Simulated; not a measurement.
# The cost of calculations on GaSnHOCl2

GaSnHOCl2 (SMILES [OH][Ga+][Sn-]([Cl])[Cl]) has 6 atoms, and is taken here as neutral and with spin multiplicity 1. A run at the r²SCAN-D4/def2-SVP level (113 basis functions) finished in 1.3 s, on 2 threads of an Intel Xeon 6975P-C (Granite Rapids).

Neighbour distances: Ga–Sn 3.09 Å, Sn–Cl 2.37 to 2.39 Å, Ga–O 1.72 Å, O–H 0.95 Å. Single points, run with an electronic-structure code. Each one ran with 2 threads of an Intel Xeon 6975P-C (Granite Rapids).
- r²SCAN-D4 (def2-SVP, 113 functions; no search from other starts; core potential): 1.3 s; energy −3134.91155 hartree, HOMO–LUMO gap 3.59 eV
- HF (STO-3G, 69 functions): 0.91 s; energy −8847.89096 hartree

No cost ratio is given, since the runs differ in settings.

The r²SCAN-D4/def2-SVP run was launched with `dft run input.yaml --threads 2 --pin off --max-ram 4350MiB --events-out events.jsonl --progress --plain --runs-dir runs`.

Times are wall-clock times, each measured once on a host shared with other jobs, which makes it rough. The program was a development build of December 2026, and later builds may differ in speed. Unless noted, its times include a search for a lower state from other starts. The results hold for the settings shown, and need not be converged.
